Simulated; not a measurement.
# What HF and r²SCAN cost for B2SiNH3

B2SiNH3 (SMILES B=N[SiH]=B) has 7 atoms, and is taken here as neutral and with spin multiplicity 1. A run at the r²SCAN-D4/def2-SVP level (75 basis functions) took 2.2 s, on 1 thread of an Arm Neoverse V1. Every run below took under ten seconds.

Neighbour distances include: Si–N 1.72 Å, B–Si 1.82 Å, B–N 1.25 Å, Si–H 1.47 Å. Single points, computed with an electronic-structure code. Each run used 1 thread of an Arm Neoverse V1.

| Method | Basis | Energy (hartree) | Wall time | Notes |
| --- | --- | --- | --- | --- |
| r²SCAN-D4 | def2-SVP (75 functions) | −395.38471 | 2.2 s | no search from other starts |
| HF | STO-3G (27 functions) | −389.68974 | 0.16 s |  |

No ratio is drawn from the two times, since the runs differ in settings.

The r²SCAN-D4/def2-SVP run was launched with `dft run input.yaml --threads 1 --pin off --max-ram 2610MiB --events-out events.jsonl --progress --plain --runs-dir runs`.

Each time is the wall time of a single run on a shared host, where other jobs can slow it. The program was a development build of December 2026, and later builds may differ in speed. Unless noted, its times include a search for a lower state from other starts. Results belong to these settings; their convergence is not shown here.
